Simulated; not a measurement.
Timings for C5H15BN2O: PBE, CCSD(T) and more

C5H15BN2O has 24 atoms, and is taken here as neutral and with spin multiplicity 1. A run at the CCSD(T)/def2-TZVPP level needed 32 s, on one NVIDIA H100 GPU and 4 threads of an AMD EPYC 7R13 (Zen 3). Every run below took under a minute.

Neighbour distances include: C–O 1.40 Å, B–O 1.38 Å, C–N 1.44 Å, B–N 1.43 to 1.44 Å. Single points, run with an electronic-structure code. Settings: def2-TZVPP. Each run used one NVIDIA H100 GPU and 4 threads of an AMD EPYC 7R13 (Zen 3).

Method     Energy (hartree)  Dipole (D)  Wall time  Notes
PBE-D4     −408.86592        0.96        2.2 s      also forces
r²SCAN-D4  −409.14962        0.99        2.5 s      also forces
B3LYP-D4   −409.43650        1.04        2.4 s      also forces
PBE0-D4    −408.91358        1.04        2.8 s      also forces
ωB97M-V    −409.19515        1.05        3.4 s      also forces
PBE-QIDH   −408.84339        –           2.7 s
MP2        −408.39824        –           2.7 s
CCSD(T)    −408.54123        –           32 s

No ratio to PBE-D4 is drawn for the higher levels, because of different settings or a GPU on a shared host.

Times are wall-clock times, each measured once on a host shared with other jobs, which makes it rough. Other jobs may have used the GPU too. The program was a development build of December 2026, and later builds may differ in speed. Unless noted, its times include a search for a lower state from other starts. Results belong to these settings; their convergence is not shown here.
